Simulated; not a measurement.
GeP2H: results and run times by method

GeP2H has 4 atoms, and is taken here as neutral and with spin multiplicity 2. A run at the CCSDT(Q)/cc-pVDZ level (68 basis functions) finished in 8.5 min, on 1 thread of an Arm Neoverse N1. Every run below took under ten minutes.

Neighbour distances: Ge–P 2.19 to 2.29 Å, P–H 1.42 Å. Single points, computed with an electronic-structure code. Settings: unrestricted. Hardware for each run: 1 thread of an Arm Neoverse N1.

Method    Basis                   Energy (hartree)  Correlation energy (hartree)  Dipole (D)  Wall time  Notes
BLYP      cc-pVDZ (68 functions)  −2760.27231       –                             –           42 s
PBE       cc-pVDZ (68 functions)  −2759.58464       –                             –           44 s
r²SCAN    cc-pVDZ (68 functions)  −2760.14629       –                             1.11        2.0 min    also forces
HF        cc-pVDZ (68 functions)  −2757.35750       –                             –           33 s
B3LYP     cc-pVDZ (68 functions)  −2760.28716       –                             –           38 s
PBE0      cc-pVDZ (68 functions)  −2759.68742       –                             1.10        53 s       also forces
r²SCAN0   cc-pVDZ (68 functions)  −2760.11665       –                             –           96 s
B2PLYP    cc-pVDZ (68 functions)  −2759.52040       –                             –           37 s       24 frozen orbitals
MP2       6-31G* (75 functions)   −2757.28550       −0.22234                      –           37 s       24 frozen orbitals; also forces
RPA@PBE   cc-pVDZ (68 functions)  −2757.80662       −0.52391                      –           41 s       24 frozen orbitals
CCSD(T)   cc-pVDZ (68 functions)  −2757.69017       −0.33267                      –           3.6 min    19 frozen orbitals
CCSDT(Q)  cc-pVDZ (68 functions)  −2757.67854       −0.32104                      –           8.5 min    24 frozen orbitals

No ratio to PBE/cc-pVDZ is drawn for the higher levels, because of different settings or searches for a lower state. ⟨S²⟩ of the unrestricted determinant reaches 2.15, against 0.75 for a pure spin state. The T1 diagnostic reaches 0.087, so coupled cluster is less dependable here than usual.

The CCSDT(Q)/cc-pVDZ run was launched with:
    dft run in.yaml --threads 1 --pin off --events-out ev --progress --plain --max-ram 2393MiB

Times are wall-clock times, each measured once on a host shared with other jobs, which makes it rough. The times of the program are those of a development build of December 2026. Unless noted, its times include a search for a lower state from other starts. Results belong to these settings; their convergence is not shown here.
